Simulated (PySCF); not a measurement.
# How long does PBE0 take for C6H10F2?

C6H10F2 (SMILES CC(CF)=C(C)CF) has 18 atoms, and is taken here as neutral and with spin multiplicity 1. An NMR calculation at the PBE0/pcSseg-1 level (186 basis functions) took 54 s in PySCF, on 1 thread of an Arm Neoverse N1. Every run below took under five minutes.

Neighbour distances: C–F 1.38 Å, C–C 1.34 to 1.51 Å, C–H 1.09 to 1.10 Å. NMR calculations with field gradients, computed with PySCF 2.14.0 (with in-house routines). Settings: density fitting. Each one ran with 1 thread of an Arm Neoverse N1.
- OLYP (STO-3G, 50 functions; also a triplet excitation): 15 s; mean C shielding 167.0 ppm, mean H shielding 31.00 ppm, HOMO–LUMO gap 4.89 eV
- HSE06 (def2-SVP, 162 functions): 62 s; mean C shielding 118.1 ppm, mean H shielding 28.75 ppm, HOMO–LUMO gap 6.14 eV
- PBE0 (pcSseg-1, 186 functions; also fields on a grid): 54 s; mean C shielding 105.1 ppm, mean H shielding 28.47 ppm, HOMO–LUMO gap 6.89 eV

No ratio to OLYP/STO-3G is drawn for HSE06/def2-SVP or PBE0/pcSseg-1, since the runs differ in settings.

Each time is the wall time of a single run on a shared host, where other jobs can slow it. The results hold for the settings shown, and need not be converged.
